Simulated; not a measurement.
# How long does r²SCAN take for YTaRu2?

The system is a crystal of composition YTaRu2. A relaxation of cell and atoms at the r²SCAN level (4 atoms, 12×12×12 k mesh) needed 68 s, on 1 thread of an Intel Xeon Platinum 8488C (Sapphire Rapids). Every run below took under five minutes.

Starting cell: 4 atoms, space group Fm-3m, edges of 4.636 Å, angles of 60°, 17.61 Å³ per atom. Relaxations of cell and atoms, computed with an electronic-structure code. Settings: a 12×12×12 k mesh; no spin polarisation.

| Method | Basis | Relaxed volume (Å³/atom) | Gap (eV) | Wall time | Hardware |
| --- | --- | --- | --- | --- | --- |
| PBE | PAW, 420 eV | 17.50 | none | 39 s | 1 thread, Arm Neoverse V1 |
| r²SCAN | PAW, 500 eV | 17.26 | none | 68 s | 1 thread, Intel Xeon Platinum 8488C (Sapphire Rapids) |

No cost ratio is given, since the runs differ in hardware and settings.

The r²SCAN run was launched with `dft run input.yaml --threads 1 --pin off --max-ram 2560MiB --backend cpu --events-out ev --progress --plain --runs-dir out`.

Each time is the wall time of a single run on a host shared with other jobs, which makes it rough. The times of the program are those of a development build of December 2026. The results hold for the settings shown, and need not be converged.
